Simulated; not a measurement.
# What r²SCAN and CCSD(T) cost for CH6GeOSi

CH6GeOSi (SMILES [CH3][Ge-]=[O+][SiH3]) has 10 atoms, and is taken here as neutral and with spin multiplicity 1. A run at the CCSD(T)/def2-SVP level (108 basis functions) needed 12 s, on 2 threads of an Intel Xeon at 2.7 GHz.

Neighbour distances include: Ge–O 1.82 Å, Ge–C 2.02 Å, Si–O 1.66 Å, Si–H 1.49 Å. Single points, computed with an electronic-structure code. Each one ran with 2 threads of an Intel Xeon at 2.7 GHz.
- PBE0 (def2-TZVPD, 228 functions; also forces): 10 s; energy −2483.01662 hartree, HOMO–LUMO gap 4.45 eV, dipole 1.44 D
- MP2 (def2-TZVPP, 236 functions; 16 frozen orbitals): 8.7 s; energy −2481.40980 hartree, correlation energy −0.77410 hartree
- CCSD(T) (def2-SVP, 108 functions; 16 frozen orbitals): 12 s; energy −2480.82233 hartree, correlation energy −0.70003 hartree

No ratio to PBE0/def2-TZVPD is drawn for MP2/def2-TZVPP or CCSD(T)/def2-SVP, since the runs differ in settings.

Another geometry was used too. Neighbour distances include: Ge–O 1.77 Å, Ge–C 2.05 Å, Si–O 1.62 Å, Si–H 1.46 to 1.47 Å. Single point, computed with an electronic-structure code. Settings: def2-SVP (108 functions); no search from other starts. r²SCAN-D4 took 1.8 s on 2 threads of an Intel Xeon at 2.7 GHz. Result: energy −2482.92763 hartree.

The CCSD(T)/def2-SVP run was launched with `dft run input.yaml --threads 2 --pin off --max-ram 4350MiB --events-out events.jsonl --progress --plain --runs-dir runs`.

Times are wall-clock times, each measured once on a host shared with other jobs, which makes it rough. The program was a development build of December 2026, and later builds may differ in speed. Unless noted, its times include a search for a lower state from other starts. Results belong to these settings; their convergence is not shown here.
